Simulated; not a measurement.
# How long does r²SCAN take for C6H8O2?

C6H8O2 (SMILES O=CCC1CC(=O)C1) has 16 atoms, and is taken here as neutral and with spin multiplicity 1. A run at the r²SCAN-D4/def2-SVP level (152 basis functions) needed 1.6 s, on 4 threads of an Arm Neoverse V2. Every run below took under ten seconds.

Neighbour distances: C–O 1.20 Å, C–C 1.50 to 1.54 Å, C–H 1.09 to 1.11 Å. Single points, run with an electronic-structure code. Each one ran with 4 threads of an Arm Neoverse V2.
- r²SCAN-D4 (def2-SVP, 152 functions; no search from other starts): 1.6 s; energy −383.36081 hartree
- HF (STO-3G, 48 functions): 0.18 s; energy −376.72528 hartree

No ratio is drawn from the two times, since the runs differ in settings.

The r²SCAN-D4/def2-SVP run was launched with `dft run input.yaml --threads 4 --pin off --max-ram 7830MiB --events-out events.jsonl --progress --plain --runs-dir runs`.

Each time is the wall time of a single run on a shared host, where other jobs can slow it. The times of the program are those of a development build of December 2026. Unless noted, its times include a search for a lower state from other starts. The results hold for the settings shown, and need not be converged.
